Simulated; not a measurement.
# The cost of calculations on AlSnH4OCl

AlSnH4OCl has 8 atoms, and is taken here with a charge of +1 and with spin multiplicity 2. A run at the r²SCAN-D4/def2-SVP level (96 basis functions) took 5.1 s, on 2 threads of an Intel Xeon Platinum 8259CL (Cascade Lake).

Neighbour distances include: Sn–Cl 2.55 Å, Al–Cl 2.11 Å, Al–O 1.62 Å, Al–H 1.49 Å. No bond of normal length joins AlSnH2OCl, H and H, which come within 0.89 Å. Single points, run with an electronic-structure code. Settings: unrestricted. Each one ran with 2 threads of an Intel Xeon Platinum 8259CL (Cascade Lake).
- r²SCAN-D4 (def2-SVP, 96 functions; no search from other starts; core potential): 5.1 s; energy −994.05455 hartree
- HF (STO-3G, 54 functions): 5.1 s; energy −6732.93036 hartree

No ratio is drawn from the two times, since the runs differ in settings.

The r²SCAN-D4/def2-SVP run was launched with `dft run input.yaml --threads 2 --pin off --max-ram 4350MiB --events-out events.jsonl --progress --plain --runs-dir runs`.

Times are wall-clock times, each measured once on a host shared with other jobs, which makes it rough. The program was a development build of December 2026, and later builds may differ in speed. Unless noted, its times include a search for a lower state from other starts. Results belong to these settings; their convergence is not shown here.
